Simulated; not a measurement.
# LiBHIF2 at 11 levels of theory: results, times and hardware

LiBHIF2 has 6 atoms, and is taken here as neutral and with spin multiplicity 1. A run at the CCSD(T)/def2-SVPD level (121 basis functions) needed 50 s, on 1 thread of an Intel Xeon at 2.7 GHz. Every run below took under a minute.

Neighbour distances: Li–I 2.53 Å, B–F 1.30 to 1.33 Å, Li–F 1.84 Å, B–H 1.16 Å. Single points, computed with an electronic-structure code. Settings: core potential. Hardware for each run: 1 thread of an Intel Xeon at 2.7 GHz.

| Method | Basis | Energy (hartree) | Correlation energy (hartree) | Wall time | Notes |
| --- | --- | --- | --- | --- | --- |
| PBE-D4 | def2-SVP (82 functions) | −530.10230 | – | 1.5 s |  |
| SVWN5 | def2-SVP (82 functions) | −528.27250 | – | 1.5 s |  |
| B97M-V | def2-SVP (82 functions) | −530.30752 | – | 11 s |  |
| HF | def2-SVP (82 functions) | −528.27994 | – | 1.1 s |  |
| B3LYP-D4 | def2-SVP (82 functions) | −530.48785 | – | 3.3 s |  |
| PBE0 | def2-SVP (82 functions) | −530.14177 | – | 4.5 s |  |
| ωB97M-V | def2-SVP (82 functions) | −530.28680 | – | 17 s |  |
| B2PLYP | def2-SVP (82 functions) | −529.90733 | – | 5.7 s | 7 frozen orbitals |
| MP2 | def2-SVP (82 functions) | −528.85593 | −0.57599 | 1.8 s | 7 frozen orbitals |
| RPA@PBE | def2-SVP (82 functions) | −529.11296 | −0.86908 | 5.7 s | 7 frozen orbitals |
| CCSD(T) | def2-SVP (82 functions) | −528.88544 | −0.60549 | 11 s | 7 frozen orbitals |
| CCSD(T) | def2-SVPD (121 functions) | −528.92960 | −0.63881 | 50 s | 7 frozen orbitals |

On like hardware and at like settings, B97M-V/def2-SVP took about 7.0 times as long as PBE-D4/def2-SVP, ωB97M-V/def2-SVP about 11 times and B2PLYP/def2-SVP about 3.8 times. No ratio to PBE-D4/def2-SVP is drawn for some of the others, because of different settings or searches for a lower state. MP2/def2-SVP gives 95 % of the correlation energy of CCSD(T)/def2-SVP.

The CCSD(T)/def2-SVPD run was launched with `dft run input.yaml --threads 1 --pin off --max-ram 2610MiB --events-out events.jsonl --progress --plain --runs-dir runs`.

Times are wall-clock times, each measured once on a host shared with other jobs, which makes it rough. The times of the program are those of a development build of December 2026. Unless noted, its times include a search for a lower state from other starts. The results hold for the settings shown, and need not be converged.
